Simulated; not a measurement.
# Ge5 at 6 levels of theory: results, times and hardware

Ge5 has 5 atoms, and is taken here as neutral and with spin multiplicity 5, which need not be its ground state. A run at the MP2/def2-TZVP level (240 basis functions) needed 28 s, on 4 threads of an Intel Xeon Platinum 8488C (Sapphire Rapids), building on an earlier run. Every run below took under a minute.

Neighbour distances: Ge–Ge 2.54 to 2.76 Å. Single points, computed with an electronic-structure code. Settings: unrestricted; no search from other starts. Each one ran with 4 threads of an Intel Xeon Platinum 8488C (Sapphire Rapids).

| Method | Basis | Energy (hartree) | Correlation energy (hartree) | Wall time | Notes |
| --- | --- | --- | --- | --- | --- |
| PBE-D4 | def2-TZVP (240 functions) | −10383.49408 | – | 5.5 s | started from an earlier run |
| B97M-V | def2-TZVP (240 functions) | −10383.05502 | – | 18 s | started from an earlier run |
| r²SCAN-D4 | def2-TZVP (240 functions) | −10384.98576 | – | 12 s | started from an earlier run |
| HF | STO-3G (90 functions) | −10258.64129 | – | 2.9 s |  |
| PBE0-D4 | def2-TZVP (240 functions) | −10383.73339 | – | 18 s | started from an earlier run |
| MP2 | def2-TZVP (240 functions) | −10377.97084 | −1.15750 | 28 s | 45 frozen orbitals; started from an earlier run |

No ratio to PBE-D4/def2-TZVP is drawn for the higher levels, because of a start from an earlier run.

The MP2/def2-TZVP run was launched with `dft run in.yaml --threads 4 --pin off --events-out ev --progress --plain --max-ram 4787MiB`.

Each time is the wall time of a single run on a host shared with other jobs, which makes it rough. The program was a development build of December 2026, and later builds may differ in speed. Results belong to these settings; their convergence is not shown here.
